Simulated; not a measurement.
The cost of calculations on Hf7O16

The system is a supercell of composition Hf7O16. A run at the HSE06 level (23 atoms, 1×1×1 shifted k mesh) took 34 s, on one NVIDIA H100 GPU and 2 threads of an AMD EPYC 7R13 (Zen 3), building on an earlier run.

Cell: 23 atoms, edges of 7.192, 7.352 and 7.330 Å, angles of 58.7°, 60.8° and 60.5°, 11.91 Å³ per atom. Single points with forces, computed with an electronic-structure code. Settings: a 1×1×1 shifted k mesh; spin-polarised; total moment held. Each run used one NVIDIA H100 GPU and 2 threads of an AMD EPYC 7R13 (Zen 3).

Method  Basis                         Gap (eV)  Largest force (eV/Å)  Net moment (μB)  Wall time  Notes
PBE     PAW (an earlier set), 550 eV  0.16      0.010                 2.00             3.0 s
r²SCAN  PAW (an earlier set), 500 eV  0.35      0.623                 2.00             5.3 s
HSE06   PAW (an earlier set), 420 eV  1.30      1.565                 2.00             34 s       started from an earlier run; also populations, field gradients and analysis of states

No ratio to PBE is drawn for r²SCAN or HSE06, since the runs differ in settings. At one k point in this cell, the results of HSE06 may be off.

Each time is the wall time of a single run on a shared host, where other jobs can slow it. Other jobs may have used the GPU too. The times of the program are those of a development build of December 2026. With spin, its times can include a search for a lower state. Gaps lie between the cell's highest filled and lowest empty level on the k mesh. The 1×1×1 mesh is coarse, and a denser one would cost more. The results hold for the settings shown, and need not be converged.
